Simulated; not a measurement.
# How long does PBE0 take for CH2InN?

CH2InN has 5 atoms, and is taken here with a charge of +1 and with spin multiplicity 2. A run at the PBE0-D4/def2-TZVP level (124 basis functions) finished in 1.4 s, on 4 threads of an Arm Neoverse V2, building on an earlier run. Every run below took under ten seconds.

Neighbour distances: In–C 2.04 Å, C–N 1.17 Å, In–H 1.67 Å. No bond of normal length joins CHInN and H, which come within 2.27 Å. Single points, run with an electronic-structure code. Settings: def2-TZVP (124 functions); unrestricted; no search from other starts; core potential; started from an earlier run. Each one ran with 4 threads of an Arm Neoverse V2.
- PBE-D4: 1.1 s; energy −283.69712 hartree
- PBE0-D4: 1.4 s; energy −283.69029 hartree

No cost ratio is given, because of a start from an earlier run.

The PBE0-D4 run was launched with `dft run in.yaml --threads 4 --pin off --events-out ev --progress --plain --max-ram 3916MiB`.

Each time is the wall time of a single run on a host shared with other jobs, which makes it rough. The times of the program are those of a development build of December 2026. Results belong to these settings; their convergence is not shown here.
